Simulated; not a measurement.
# Timings for C3H4FNa: HF and r²SCAN

C3H4FNa has 9 atoms, and is taken here as neutral and with spin multiplicity 1. A run at the r²SCAN-D4/def2-SVP level (91 basis functions) finished in 2.7 s, on 1 thread of an Intel Xeon Platinum 8259CL (Cascade Lake). Every run below took under ten seconds.

Neighbour distances: Na–C 2.17 Å, C–F 1.38 Å, C–C 1.21 Å, C–H 1.06 to 1.09 Å. No bond of normal length joins C2HNa and CH3F, which come within 2.44 Å. Single points, run with an electronic-structure code. Hardware for each run: 1 thread of an Intel Xeon Platinum 8259CL (Cascade Lake).
- r²SCAN-D4 (def2-SVP, 91 functions; no search from other starts): 2.7 s; energy −378.39241 hartree
- HF (STO-3G, 33 functions): 0.24 s; energy −372.30303 hartree

No ratio is drawn from the two times, since the runs differ in settings.

The r²SCAN-D4/def2-SVP run was launched with `dft run input.yaml --threads 1 --pin off --max-ram 2610MiB --events-out events.jsonl --progress --plain --runs-dir runs`.

Each time is the wall time of a single run on a shared host, where other jobs can slow it. The program was a development build of December 2026, and later builds may differ in speed. Unless noted, its times include a search for a lower state from other starts. The results hold for the settings shown, and need not be converged.
